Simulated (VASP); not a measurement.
ZnPbI6 at 2 levels of theory: results, times and hardware

The system is a crystal of composition ZnPbI6. A run at the HSE06 level (8 atoms, 2×2×2 k mesh) needed 15 min in VASP, with 1 MPI rank on an AMD EPYC (Zen 5).

Cell: 8 atoms, space group R-3, edges of 7.343, 7.343 and 7.884 Å, angles of 117.8°, 117.8° and 60°, 38.80 Å³ per atom. Single points with forces and stress, run with VASP 6.6.1. Settings: no spin polarisation.

Method  Basis                      k mesh  Gap (eV)  Pressure (GPa)  Largest force (eV/Å)  Wall time  Hardware
PBE     PAW (I, Pb_d, Zn), 500 eV  6×6×6   0.08      2.3             0.395                 9.9 min    1 MPI rank, AMD EPYC (Zen 3)
HSE06   PAW (I, Pb_d, Zn), 400 eV  2×2×2   0.48      1.0             0.283                 15 min     1 MPI rank, AMD EPYC (Zen 5)

No ratio is drawn from the two times, since the runs differ in hardware and settings. The time of HSE06 includes a first step with PBE, which took 32 s.

Each step of the HSE06 run was launched with:
    mpirun -np 1 vasp_std > vasp.out

Times are wall-clock times, each measured once on a shared host, where other jobs can slow it. Gaps are read on the k mesh, which can miss the band edges. Results belong to these settings; their convergence is not shown here.
